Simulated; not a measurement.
# How long does CCSD(T) take for BSiH4Cl?

BSiH4Cl has 7 atoms, and is taken here with a charge of +1 and with spin multiplicity 2. A run at the CCSD(T)/def2-TZVPP level (171 basis functions) took 68 s, on 2 threads of an Arm Neoverse V2. Every run below took under five minutes.

Neighbour distances: Si–Cl 2.06 Å, B–Si 2.00 Å, Si–H 1.49 Å, B–H 1.19 to 1.20 Å. Single points, computed with an electronic-structure code. Settings: unrestricted. Hardware for each run: 2 threads of an Arm Neoverse V2.

| Method | Basis | Energy (hartree) | Correlation energy (hartree) | Wall time | Notes |
| --- | --- | --- | --- | --- | --- |
| PBE-D4 | def2-TZVPP (171 functions) | −776.21806 | – | 4.9 s |  |
| r²SCAN-D4 | def2-TZVPP (171 functions) | −776.52373 | – | 7.5 s |  |
| B3LYP-D4 | def2-TZVPP (171 functions) | −776.64989 | – | 4.7 s |  |
| PBE0-D4 | def2-TZVPP (171 functions) | −776.28451 | – | 5.5 s |  |
| ωB97M-V | def2-TZVPP (171 functions) | −776.51837 | – | 28 s |  |
| B2PLYP | def2-TZVPP (171 functions) | −776.31135 | – | 8.0 s | 11 frozen orbitals |
| MP2 | def2-QZVPP (317 functions) | −775.56064 | −0.42015 | 38 s | 11 frozen orbitals |
| CCSD(T) | def2-TZVPP (171 functions) | −775.57695 | −0.45997 | 68 s | 11 frozen orbitals |

No ratio to PBE-D4/def2-TZVPP is drawn for the higher levels, because of different settings or searches for a lower state.

The CCSD(T)/def2-TZVPP run was launched with `dft run in.yaml --threads 2 --pin off --events-out ev --progress --plain --max-ram 4352MiB`.

Each time is the wall time of a single run on a host shared with other jobs, which makes it rough. The program was a development build of December 2026, and later builds may differ in speed. Unless noted, its times include a search for a lower state from other starts. Results belong to these settings; their convergence is not shown here.
